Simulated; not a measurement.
# C3H4O at 7 levels of theory: results, times and hardware

C3H4O has 8 atoms, and is taken here with a charge of +1 and with spin multiplicity 2. A run at the MP2/def2-QZVPP level (348 basis functions) took 49 s, on 2 threads of an Arm Neoverse V1.

Neighbour distances: C–O 1.27 Å, C–C 1.35 to 1.47 Å, C–H 1.09 Å. Single points, computed with an electronic-structure code. Settings: unrestricted. Each one ran with 2 threads of an Arm Neoverse V1.

| Method | Basis | Energy (hartree) | Correlation energy (hartree) | Wall time | Notes |
| --- | --- | --- | --- | --- | --- |
| PBE-D4 | def2-TZVPP (180 functions) | −191.33488 | – | 3.1 s |  |
| r²SCAN-D4 | def2-TZVPP (180 functions) | −191.45539 | – | 6.5 s |  |
| B3LYP-D4 | def2-TZVPP (180 functions) | −191.56446 | – | 4.5 s |  |
| PBE0-D4 | def2-TZVPP (180 functions) | −191.33364 | – | 4.2 s |  |
| ωB97M-V | def2-TZVPP (180 functions) | −191.47530 | – | 14 s |  |
| B2PLYP | def2-TZVPP (180 functions) | −191.40221 | – | 10 s | 4 frozen orbitals |
| MP2 | def2-TZVPP (180 functions) | −191.09073 | −0.65359 | 6.0 s | 4 frozen orbitals |
| MP2 | def2-QZVPP (348 functions) | −191.14471 | −0.69915 | 49 s | 4 frozen orbitals |

No ratio to PBE-D4/def2-TZVPP is drawn for the higher levels, because of different settings or searches for a lower state. ⟨S²⟩ of the unrestricted determinant reaches 0.93, against 0.75 for a pure spin state.

The MP2/def2-QZVPP run was launched with `dft run in.yaml --threads 2 --pin off --events-out ev --progress --plain --max-ram 4352MiB`.

Each time is the wall time of a single run on a host shared with other jobs, which makes it rough. The program was a development build of December 2026, and later builds may differ in speed. Unless noted, its times include a search for a lower state from other starts. Results belong to these settings; their convergence is not shown here.
